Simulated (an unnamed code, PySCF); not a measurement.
# Timings for CH10OSi3: CCSD(T) and more

CH10OSi3 (SMILES C[SiH](O)[SiH2][SiH3]) has 15 atoms, and is taken here as neutral and with spin multiplicity 1. A run at the CCSD(T)/def2-SVP level (132 basis functions) took 28 s in the unnamed code, on 2 threads of an Intel Xeon at 2.5 GHz (Skylake/Cascade Lake).

Neighbour distances include: Si–Si 2.31 to 2.32 Å, Si–O 1.64 Å, Si–C 1.91 Å, Si–H 1.47 to 1.48 Å. TDDFT calculations with polarisability, run with PySCF 2.14.0 (with in-house routines). Settings: density fitting. Each one ran with 1 thread of an Intel Xeon Platinum 8488C (Sapphire Rapids).
- B97-D (def2-SVP, 132 functions; 1 singlet; continuum solvent, chloroform): lowest singlet excitation 5.82 eV, HOMO–LUMO gap 5.74 eV
- PBE0 (def2-SVPD, 195 functions; 6 singlets and 2 triplets): lowest singlet excitation 6.30 eV, HOMO–LUMO gap 7.41 eV

Another geometry was used too. Neighbour distances include: Si–Si 2.34 to 2.35 Å, Si–O 1.68 Å, Si–C 1.88 Å, Si–H 1.49 to 1.50 Å. Single points, computed with the unnamed code. Hardware for each run: 2 threads of an Intel Xeon at 2.5 GHz (Skylake/Cascade Lake).
- MP2 (def2-TZVPP, 328 functions; 17 frozen orbitals): 26 s; energy −986.28426 hartree, correlation energy −0.79963 hartree
- CCSD(T) (def2-SVP, 132 functions; 17 frozen orbitals): 28 s; energy −985.76436 hartree, correlation energy −0.73303 hartree

No ratio is drawn from the two times, since the runs differ in settings.

Another geometry was used too. Neighbour distances include: Si–Si 2.31 Å, Si–O 1.64 Å, Si–C 1.91 Å, Si–H 1.47 to 1.48 Å. Single point, computed with the unnamed code. Settings: def2-SVP (132 functions); no search from other starts. r²SCAN-D4 took 4.8 s on 2 threads of an Intel Xeon at 2.5 GHz (Skylake/Cascade Lake). Result: energy −987.35126 hartree, HOMO–LUMO gap 6.31 eV.

The CCSD(T)/def2-SVP run was launched with `dft run input.yaml --threads 2 --pin off --max-ram 5220MiB --events-out events.jsonl --progress --plain --runs-dir runs`.

Each time is the wall time of a single run on a host shared with other jobs, which makes it rough. The times of the unnamed code are those of a development build of December 2026. Unless noted, its times include a search for a lower state from other starts. The results hold for the settings shown, and need not be converged.
